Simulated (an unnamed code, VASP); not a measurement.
# How long does HSE06 take for Mg65Si32?

The system is a supercell of composition Mg65Si32 with a charge of +2 per cell. A run at the HSE06 level (97 atoms, 1×1×1 shifted k mesh) needed 37 s in the unnamed code, on one NVIDIA GB200 GPU and 8 threads of an Arm Neoverse V2.

Cell: 97 atoms, edges of 12.649 Å, angles of 90°, 20.87 Å³ per atom. Single point with forces, populations and analysis of states, computed with the unnamed code. Settings: plane waves to 420 eV with PAW; a 1×1×1 shifted k mesh; no spin polarisation; symmetry off. HSE06 took 37 s on one NVIDIA GB200 GPU and 8 threads of an Arm Neoverse V2. Result: gap 0.89 eV, largest force 0.032 eV/Å.

Cell: 97 atoms, edges of 12.649 Å, angles of 90°, 20.87 Å³ per atom. Its atoms' positions may differ from those above. Single point with forces, stress and populations, computed with VASP 6.6.1. Settings: plane waves to 400 eV with PAW (Mg, Si); a 1×1×1 shifted k mesh; spin-polarised; symmetry off; PBEsol. Result: largest force 0.011 eV/Å.

The HSE06 run was launched with `dft run in.yaml --threads 8 --pin off --max-ram 118750MiB --runs-dir r --events-out ev --progress --plain --backend cuda --devices 0, --max-vram 170GiB`.

Each time is the wall time of a single run on a shared host, where other jobs can slow it. Other jobs may have used the GPU too. The unnamed code was a development build of December 2026, and later builds may differ in speed. Gaps lie between the cell's highest filled and lowest empty level on the k mesh. Results belong to these settings; their convergence is not shown here.
